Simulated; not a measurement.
# YGaO3: results and run times by method

The system is a crystal of composition YGaO3. A run at the HSE06 level (5 atoms, 4×4×4 k mesh) needed 34 s, on 2 threads of an Arm Neoverse V1.

Cell: 5 atoms, space group Pm-3m, edges of 3.793 Å, angles of 90°, 10.92 Å³ per atom. Single points with forces, stress and bands on a path, computed with an electronic-structure code. Settings: no spin polarisation. Hardware for each run: 2 threads of an Arm Neoverse V1.
- PBE (plane waves to 420 eV with PAW; 6×6×6 mesh): 1.4 s; gap 2.80 eV, pressure 6.3 GPa
- r²SCAN (plane waves to 500 eV with PAW; 6×6×6 mesh): 3.4 s; gap 3.30 eV, pressure 0.0 GPa
- HSE06 (plane waves to 420 eV with PAW; 4×4×4 mesh): 34 s; gap 4.27 eV, pressure −0.6 GPa

No ratio to PBE is drawn for r²SCAN or HSE06, since the runs differ in settings.

The HSE06 run was launched with `dft run input.yaml --threads 2 --pin off --max-ram 2211MiB --backend cpu --events-out ev --progress --plain --runs-dir out`.

Times are wall-clock times, each measured once on a shared host, where other jobs can slow it. The times of the program are those of a development build of December 2026. Gaps are read on the k mesh, which can miss the band edges. Results belong to these settings; their convergence is not shown here.
